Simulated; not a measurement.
# C2HCl2Ga: results and run times by method

C2HCl2Ga (SMILES C#[C][Ga]([Cl])[Cl]) has 6 atoms, and is taken here as neutral and with spin multiplicity 1. A run at the CCSD(T)/def2-TZVPP level (208 basis functions) took 58 s, on 4 threads of an Arm Neoverse V2.

Neighbour distances: Ga–Cl 2.12 Å, Ga–C 1.89 Å, C–C 1.21 Å, C–H 1.07 Å. Single points, run with an electronic-structure code. Each one ran with 4 threads of an Arm Neoverse V2.

| Method | Basis | Energy (hartree) | Correlation energy (hartree) | HOMO–LUMO gap (eV) | Dipole (D) | Wall time | Notes |
| --- | --- | --- | --- | --- | --- | --- | --- |
| BLYP-D4 | def2-TZVPP (208 functions) | −2922.22828 | – | 4.75 | – | 1.6 s |  |
| revPBE-D4 | def2-TZVPP (208 functions) | −2921.85828 | – | 4.88 | – | 1.4 s |  |
| B97M-V | def2-TZVPP (208 functions) | −2921.57209 | – | 5.20 | – | 6.0 s |  |
| r²SCAN-D4 | def2-TZVPP (208 functions) | −2922.06129 | – | 5.29 | 2.28 | 3.2 s | also forces |
| HSE06-D4 | def2-TZVPP (208 functions) | −2921.50927 | – | 6.12 | – | 2.5 s |  |
| PBE0-D4 | def2-TZVPP (208 functions) | −2921.52938 | – | 6.89 | – | 2.1 s |  |
| r²SCANh-D4 | def2-TZVPP (208 functions) | −2922.04370 | – | 6.05 | – | 3.8 s |  |
| B2PLYP | def2-TZVPP (208 functions) | −2921.49247 | – | – | – | 3.5 s | 21 frozen orbitals |
| MP2 | def2-QZVPP (373 functions) | −2919.94741 | −1.18700 | – | – | 10 s | 21 frozen orbitals |
| RPA@PBE | def2-TZVPP (208 functions) | −2920.01400 | −1.39212 | – | – | 2.5 s | 21 frozen orbitals |
| CCSD(T) | def2-TZVPP (208 functions) | −2919.64875 | −0.95631 | – | – | 58 s | 21 frozen orbitals |

On like hardware and at like settings, B2PLYP/def2-TZVPP took about 2.2 times as long as BLYP-D4/def2-TZVPP, RPA@PBE/def2-TZVPP about 1.6 times and CCSD(T)/def2-TZVPP about 37 times. No ratio to BLYP-D4/def2-TZVPP is drawn for r²SCAN-D4/def2-TZVPP or MP2/def2-QZVPP, since the runs differ in settings.

The CCSD(T)/def2-TZVPP run was launched with `dft run in.yaml --threads 4 --pin off --events-out ev --progress --plain --max-ram 10444MiB`.

Each time is the wall time of a single run on a host shared with other jobs, which makes it rough. The times of the program are those of a development build of December 2026. Unless noted, its times include a search for a lower state from other starts. The results hold for the settings shown, and need not be converged.
